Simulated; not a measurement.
# How long does r²SCAN take for CH3Al2Si?

CH3Al2Si has 7 atoms, and is taken here as neutral and with spin multiplicity 2. A run at the r²SCAN-D4/def2-SVP level (83 basis functions) finished in 3.6 s, on 1 thread of an Intel Xeon 6975P-C (Granite Rapids).

Neighbour distances include: Al–Si 2.56 Å, Al–Al 2.77 Å, Si–C 1.81 Å, Al–C 1.95 to 2.01 Å. Single points, computed with an electronic-structure code. Settings: unrestricted. Each one ran with 1 thread of an Intel Xeon 6975P-C (Granite Rapids).
- r²SCAN-D4 (def2-SVP, 83 functions; no search from other starts): 3.6 s; energy −813.74906 hartree
- HF (STO-3G, 35 functions): 0.78 s; energy −802.55782 hartree

No ratio is drawn from the two times, since the runs differ in settings. ⟨S²⟩ of the unrestricted determinant reaches 1.44, against 0.75 for a pure spin state.

The r²SCAN-D4/def2-SVP run was launched with `dft run input.yaml --threads 1 --pin off --max-ram 2610MiB --events-out events.jsonl --progress --plain --runs-dir runs`.

Times are wall-clock times, each measured once on a shared host, where other jobs can slow it. The times of the program are those of a development build of December 2026. Unless noted, its times include a search for a lower state from other starts. The results hold for the settings shown, and need not be converged.
